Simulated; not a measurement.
# SnH5Cl: results and run times by method

SnH5Cl has 7 atoms, and is taken here as neutral and with spin multiplicity 1. A geometry optimisation at the B3LYP-D4/def2-SVP level (69 basis functions) finished in 26 s, on 1 thread of an Arm Neoverse V2.

Neighbour distances at the start: Sn–H 1.71 to 1.74 Å, Cl–H 1.34 Å. No bond of normal length joins SnH4 and HCl, which come within 1.86 Å. Geometry optimisation, run with an electronic-structure code. Settings: def2-SVP (69 functions); core potential. B3LYP-D4 took 26 s on 1 thread of an Arm Neoverse V2. Result: energy −677.41194 hartree, dipole 0.98 D.

Neighbour distances at the start: Sn–H 1.70 to 1.73 Å, Cl–H 1.33 Å. No bond of normal length joins SnH4 and HCl, which come within 1.86 Å. Geometry optimisation, run with an electronic-structure code. Settings: def2-SVP (69 functions); core potential. r²SCAN-D4 took 34 s on 1 thread of an Arm Neoverse V2. Result: energy −677.35721 hartree, dipole 1.65 D.

The B3LYP-D4 run was launched with `dft run input.yaml --threads 1 --pin off --max-ram 2048MiB --backend cpu --events-out ev --progress --plain --runs-dir out`.

Each time is the wall time of a single run on a shared host, where other jobs can slow it. The times of the program are those of a development build of December 2026. Unless noted, its times include a search for a lower state from other starts. The results hold for the settings shown, and need not be converged.
